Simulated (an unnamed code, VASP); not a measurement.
# What PBE and HSE06 cost for SnGeO4

The system is a crystal of composition SnGeO4. A run at the HSE06 level (6 atoms, 4×4×4 k mesh) finished in 45 s in the unnamed code, on 4 threads of an Arm Neoverse V2.

Cell: 6 atoms, space group P-4m2, edges of 3.368, 3.368 and 5.679 Å, angles of 90°, 10.74 Å³ per atom. Single points with forces, stress and bands on a path, run with the unnamed code. Settings: no spin polarisation. Each run used 4 threads of an Arm Neoverse V2.

| Method | Basis | k mesh | Gap (eV) | Pressure (GPa) | Largest force (eV/Å) | Wall time | Notes |
| --- | --- | --- | --- | --- | --- | --- | --- |
| PBE | PAW, 420 eV | 8×8×4 | 0.99 | 8.6 | 0.391 | 4.8 s |  |
| r²SCAN | PAW, 500 eV | 8×8×4 | 1.56 | 0.0 | 0.004 | 8.0 s |  |
| HSE06 | PAW, 420 eV | 4×4×4 | 2.61 | −1.9 | 0.174 | 45 s |  |
| PBE0 | PAW, 420 eV | 4×4×4 | 3.33 | −2.0 | 0.178 | 44 s | also fields on a grid |

No ratio to PBE is drawn for r²SCAN, HSE06 or PBE0, since the runs differ in settings.

Starting cell: 6 atoms, space group P-4m2, edges of 3.411, 3.411 and 5.784 Å, angles of 90°, 11.21 Å³ per atom. Relaxation of cell and atoms, run with VASP 6.6.1. Settings: plane waves to 660 eV with PAW (Ge_d, O, Sn_d); a 6×6×4 k mesh; no spin polarisation; r²SCAN. Result: relaxed volume 10.73 Å³/atom, gap 1.47 eV.

The HSE06 run was launched with `dft run input.yaml --threads 4 --pin off --max-ram 6451MiB --backend cpu --events-out ev --progress --plain --runs-dir out`.

Times are wall-clock times, each measured once on a shared host, where other jobs can slow it. The unnamed code was a development build of December 2026, and later builds may differ in speed. Gaps are read on the k mesh, which can miss the band edges. The results hold for the settings shown, and need not be converged.
